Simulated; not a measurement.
# What PBE and r²SCAN cost for CdC2

The system is a crystal of composition CdC2. A relaxation of cell and atoms at the r²SCAN level (6 atoms, 4×4×4 k mesh) took 2.9 min, on 1 thread of an Intel Xeon Platinum 8488C (Sapphire Rapids). Every run below took under five minutes.

Starting cell: 6 atoms, space group Fd-3m, edges of 5.297 Å, angles of 60°, 17.51 Å³ per atom. Relaxations of cell and atoms, run with an electronic-structure code. Further output: populations. Settings: a 4×4×4 k mesh; spin-polarised.

| Method | Basis | Relaxed volume (Å³/atom) | Gap (eV) | Net moment (μB) | Wall time | Hardware |
| --- | --- | --- | --- | --- | --- | --- |
| PBE | PAW, 420 eV | 39.46 | none | 4.00 | 73 s | 1 thread, Arm Neoverse V1 |
| r²SCAN | PAW, 500 eV | 39.53 | none | 4.01 | 2.9 min | 1 thread, Intel Xeon Platinum 8488C (Sapphire Rapids) |

No cost ratio is given, since the runs differ in hardware and settings.

The r²SCAN run was launched with `dft run input.yaml --threads 1 --pin off --max-ram 2560MiB --backend cpu --events-out ev --progress --plain --runs-dir out`.

Times are wall-clock times, each measured once on a shared host, where other jobs can slow it. The times of the program are those of a development build of December 2026. Some runs may not have reached the lowest state. The results hold for the settings shown, and need not be converged.
